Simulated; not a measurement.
Timings for In2H2Br2F2: HF and r²SCAN

In2H2Br2F2 has 8 atoms, and is taken here as neutral and with spin multiplicity 1. A run at the r²SCAN-D4/def2-SVP level (154 basis functions) took 2.7 s, on 2 threads of an Intel Xeon 6975P-C (Granite Rapids). Every run below took under ten seconds.

Neighbour distances: In–Br 2.50 to 3.20 Å, In–F 2.19 Å, In–H 1.67 Å, F–H 0.97 Å. No bond of normal length joins In2HBr2F and HF, which come within 2.23 Å. Single points, computed with an electronic-structure code. Each run used 2 threads of an Intel Xeon 6975P-C (Granite Rapids).

Method     Basis                     Energy (hartree)  HOMO–LUMO gap (eV)  Wall time  Notes
r²SCAN-D4  def2-SVP (154 functions)  −5728.94210       5.11                2.7 s      no search from other starts; core potential
HF         STO-3G (102 functions)    −16652.49705      –                   2.0 s

No cost ratio is given, since the runs differ in settings.

The r²SCAN-D4/def2-SVP run was launched with:
    dft run input.yaml --threads 2 --pin off --max-ram 6090MiB --events-out events.jsonl --progress --plain --runs-dir runs

Each time is the wall time of a single run on a shared host, where other jobs can slow it. The program was a development build of December 2026, and later builds may differ in speed. Unless noted, its times include a search for a lower state from other starts. The results hold for the settings shown, and need not be converged.
